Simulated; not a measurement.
# GeF4: results and run times by method

GeF4 has 5 atoms, and is taken here as neutral and with spin multiplicity 3, which need not be its ground state. A run at the PBE0-D4/def2-TZVP level (172 basis functions) needed 9.5 s, on 4 threads of an Arm Neoverse V2. Every run below took under a minute.

Neighbour distances: Ge–F 1.71 Å. Single points, computed with an electronic-structure code. Settings: def2-TZVP (172 functions); unrestricted; no search from other starts. Each run used 4 threads of an Arm Neoverse V2.

| Method | Energy (hartree) | Wall time | Notes |
| --- | --- | --- | --- |
| PBE-D4 | −2475.75938 | 4.6 s | started from an earlier run |
| r²SCAN-D4 | −2476.25846 | 11 s | started from an earlier run |
| PBE0-D4 | −2475.76340 | 9.5 s |  |

No ratio to PBE-D4 is drawn for r²SCAN-D4 or PBE0-D4, because of different settings or a start from an earlier run.

The PBE0-D4 run was launched with `dft run in.yaml --threads 4 --pin off --events-out ev --progress --plain --max-ram 3916MiB`.

Each time is the wall time of a single run on a shared host, where other jobs can slow it. The program was a development build of December 2026, and later builds may differ in speed. Results belong to these settings; their convergence is not shown here.
